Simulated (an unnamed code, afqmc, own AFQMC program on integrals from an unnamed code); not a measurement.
# The cost of calculations on TiOF

TiOF has 3 atoms, and is taken here as neutral and with spin multiplicity 2.

Neighbour distances: Ti–F 1.79 Å, Ti–O 1.60 Å. Single points, run with the unnamed code. Settings: def2-TZVP (107 functions); unrestricted. Each run used 1 thread of an AMD EPYC 7R13 (Zen 3).

| Method | Energy (hartree) | Wall time | Notes |
| --- | --- | --- | --- |
| PBE | −1024.31174 | 9.5 s |  |
| r²SCAN | −1024.58741 | 30 s |  |
| B3LYP | −1024.70148 | 8.5 s |  |
| PBE0 | −1024.30434 | 9.0 s |  |
| ωB97M-V | −1024.57765 | 33 s |  |
| B2PLYP | −1024.34108 | 17 s | 11 frozen orbitals |

No ratio to PBE is drawn for the higher levels, because of searches for a lower state.

The geometry is the same as above. Single point, computed with afqmc (an in-house AFQMC program). Settings: def2-TZVP (107 functions); unrestricted; 17 correlated electrons; integrals made beforehand. AFQMC/CISD (phaseless, with the CISD trial state; statistical error 0.42 millihartree) result: energy −1023.48683 hartree.

Neighbour distances at the start: Ti–F 1.72 Å, Ti–O 1.60 Å. Geometry optimisation, run with the unnamed code. Settings: def2-SVP (59 functions); unrestricted. PBE0 took 5.5 s on one NVIDIA H100 GPU and 1 thread of an AMD EPYC 7R13 (Zen 3). Result: energy −1023.97392 hartree, dipole 5.41 D.

The AFQMC/CISD/def2-TZVP run was launched with `afqmc ham --method phaseless --trial cisd --walkers 1800 --populations 20 --least-time 60 --time-step 0.005 --steps-per-block 50 --equilibration-blocks 40 --max-blocks 4000 --target-error 0.00024 --factor-cut 1e-05 --start spin_pure --seed 8572 --release-times 0.24,0.6,1.2,1.8,2.6 --release-step 0.04 --release-every 4 --taylor-order 6`.

Each time is the wall time of a single run on a host shared with other jobs, which makes it rough. Other jobs may have used the GPU too. The unnamed code was a development build of December 2026, and later builds may differ in speed. Unless noted, its times include a search for a lower state from other starts. Results belong to these settings; their convergence is not shown here.
